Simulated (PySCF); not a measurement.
C2H2BF5Si at 2 levels of theory: results, times and hardware

C2H2BF5Si (SMILES FB(F)[SiH2]C(F)=C(F)F) has 11 atoms, and is taken here as neutral and with spin multiplicity 1. An NMR calculation at the PBE0/pcSseg-1 level (170 basis functions) finished in 34 s in PySCF, on 1 thread of an Arm Neoverse N1. Every run below took under five minutes.

Neighbour distances include: Si–C 1.88 Å, B–Si 2.03 Å, C–F 1.30 to 1.34 Å, B–F 1.32 Å. NMR calculations, run with PySCF 2.14.0 (with in-house routines). Settings: density fitting. Each one ran with 1 thread of an Arm Neoverse N1.

Method  Basis                     Mean C shielding (ppm)  Mean H shielding (ppm)  HOMO–LUMO gap (eV)  Wall time  Notes
KT3     pcSseg-2 (359 functions)  36.1                    27.11                   4.08                2.4 min
PBE0    pcSseg-1 (170 functions)  34.5                    26.92                   6.39                34 s       continuum solvent, dimethylsulfoxide

No ratio is drawn from the two times, since the runs differ in settings.

Times are wall-clock times, each measured once on a shared host, where other jobs can slow it. The results hold for the settings shown, and need not be converged.
